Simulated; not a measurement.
# Timings for AlBSiH5: HF and r²SCAN

AlBSiH5 has 8 atoms, and is taken here as neutral and with spin multiplicity 2. A run at the r²SCAN-D4/def2-SVP level (75 basis functions) finished in 2.5 s, on 1 thread of an Intel Xeon 6975P-C (Granite Rapids). Every run below took under ten seconds.

Neighbour distances include: Al–Si 2.77 Å, B–Si 1.83 Å, Al–B 2.18 Å, Si–H 1.48 Å. Single points, run with an electronic-structure code. Settings: unrestricted. Each one ran with 1 thread of an Intel Xeon 6975P-C (Granite Rapids).

| Method | Basis | Energy (hartree) | Wall time | Notes |
| --- | --- | --- | --- | --- |
| r²SCAN-D4 | def2-SVP (75 functions) | −559.34474 | 2.5 s | no search from other starts |
| HF | STO-3G (28 functions) | −551.65482 | 0.24 s |  |

No ratio is drawn from the two times, since the runs differ in settings.

The r²SCAN-D4/def2-SVP run was launched with `dft run input.yaml --threads 1 --pin off --max-ram 2610MiB --events-out events.jsonl --progress --plain --runs-dir runs`.

Each time is the wall time of a single run on a host shared with other jobs, which makes it rough. The program was a development build of December 2026, and later builds may differ in speed. Unless noted, its times include a search for a lower state from other starts. Results belong to these settings; their convergence is not shown here.
